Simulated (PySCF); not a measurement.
PbH8O4 at 2 levels of theory: results, times and hardware

PbH8O4 has 13 atoms, and is taken here with a charge of +2 and with spin multiplicity 1. A run at the M06-L level (122 basis functions) finished in 14 s in PySCF, on 2 threads of an Arm Neoverse V2, building on an earlier run.

Neighbour distances: Pb–O 2.49 Å, O–H 0.97 Å. Single points with forces, run with PySCF 2.14.0. Settings: Pb def2-SVP with ECP60, O def2-SVP, H def2-SVP (122 functions); density fitting; started from an earlier run. Each run used 2 threads of an Arm Neoverse V2.

Method  Energy (hartree)  HOMO–LUMO gap (eV)  Wall time
revPBE  −497.80353        5.71                7.8 s
M06-L   −497.91693        6.55                14 s

No cost ratio is given, because of a start from an earlier run.

The M06-L run was launched with:
    OMP_NUM_THREADS=2 python run.py

Each time is the wall time of a single run on a host shared with other jobs, which makes it rough. The results hold for the settings shown, and need not be converged.
